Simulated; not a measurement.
How long does B3LYP5 take for BPH4S?

BPH4S (SMILES PBS) has 7 atoms, and is taken here as neutral and with spin multiplicity 3, which need not be its ground state. A run at the B3LYP5/def2-SVP level (70 basis functions) took 4.5 s, on 2 threads of an Intel Xeon at 2.5 GHz.

Neighbour distances include: B–S 1.77 Å, B–P 1.89 Å, S–H 1.35 Å, P–H 1.42 Å. Single points, computed with an electronic-structure code. Settings: unrestricted. Hardware for each run: 2 threads of an Intel Xeon at 2.5 GHz.

Method           Basis                     Energy (hartree)  Dipole (D)  Wall time  Notes
BLYP-D3(BJ)-ATM  6-31++G** (86 functions)  −766.61871        –           12 s
B3LYP5           def2-SVP (70 functions)   −766.30146        2.80        4.5 s      also forces

No cost ratio is given, since the runs differ in settings.

The B3LYP5/def2-SVP run was launched with:
    dft run in.yaml --threads 2 --pin off --events-out ev --progress --plain --max-ram 4352MiB

Each time is the wall time of a single run on a host shared with other jobs, which makes it rough. The program was a development build of December 2026, and later builds may differ in speed. Unless noted, its times include a search for a lower state from other starts. Results belong to these settings; their convergence is not shown here.
